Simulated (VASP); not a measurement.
Timings for Ba8Hf3Zr5O24: PBEsol and HSE06

The system is a periodic cell of composition Ba8Hf3Zr5O24. A run at the HSE06 level (40 atoms, 1×1×1 k mesh) needed 12 min in VASP, with 1 MPI rank on an Intel Xeon Platinum 8481C (Sapphire Rapids).

Cell: 40 atoms, edges of 8.343 Å, angles of 90°, 14.52 Å³ per atom. Single points with forces and stress, computed with VASP 6.6.1. Settings: plane waves to 520 eV with PAW (Ba_sv, Hf_pv, O, Zr_sv); no spin polarisation.

Method  k mesh         Gap (eV)  Pressure (GPa)  Largest force (eV/Å)  Wall time  Hardware                                                 Notes
PBEsol  1×1×1 shifted  4.05      0.6             0.170                 27 min     1 MPI rank, Intel Xeon Platinum 8259CL (Cascade Lake)    symmetry off
HSE06   1×1×1          4.65      3.4             0.139                 12 min     1 MPI rank, Intel Xeon Platinum 8481C (Sapphire Rapids)  PRECFOCK = Fast

No ratio is drawn from the two times, since the runs differ in hardware and settings. The time of HSE06 includes a first step with PBE, which took 2.8 min.

Each step of the HSE06 run was launched with:
    mpirun -np 1 vasp_gam > vasp.out

Times are wall-clock times, each measured once on a host shared with other jobs, which makes it rough. Gaps are read on the k mesh, which can miss the band edges. The 1×1×1 mesh is coarse, and a denser one would cost more. The results hold for the settings shown, and need not be converged.
